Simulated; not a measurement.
What HF and r²SCAN cost for C5H7BO2

C5H7BO2 (SMILES COC1=CBC(O)=C1) has 15 atoms, and is taken here as neutral and with spin multiplicity 1. A run at the r²SCAN-D4/def2-SVP level (147 basis functions) took 2.0 s, on 2 threads of an Intel Xeon 6975P-C (Granite Rapids).

Neighbour distances include: C–O 1.34 to 1.41 Å, C–C 1.34 to 1.48 Å, B–C 1.51 to 1.62 Å, O–H 0.97 Å. Single points, computed with an electronic-structure code. Each run used 2 threads of an Intel Xeon 6975P-C (Granite Rapids).

Method     Basis                     Energy (hartree)  HOMO–LUMO gap (eV)  Wall time  Notes
r²SCAN-D4  def2-SVP (147 functions)  −369.49166        1.71                2.0 s      no search from other starts
HF         STO-3G (47 functions)     −363.08543        –                   0.34 s

No cost ratio is given, since the runs differ in settings.

The r²SCAN-D4/def2-SVP run was launched with:
    dft run input.yaml --threads 2 --pin off --max-ram 5220MiB --events-out events.jsonl --progress --plain --runs-dir runs

Each time is the wall time of a single run on a host shared with other jobs, which makes it rough. The times of the program are those of a development build of December 2026. Unless noted, its times include a search for a lower state from other starts. Results belong to these settings; their convergence is not shown here.
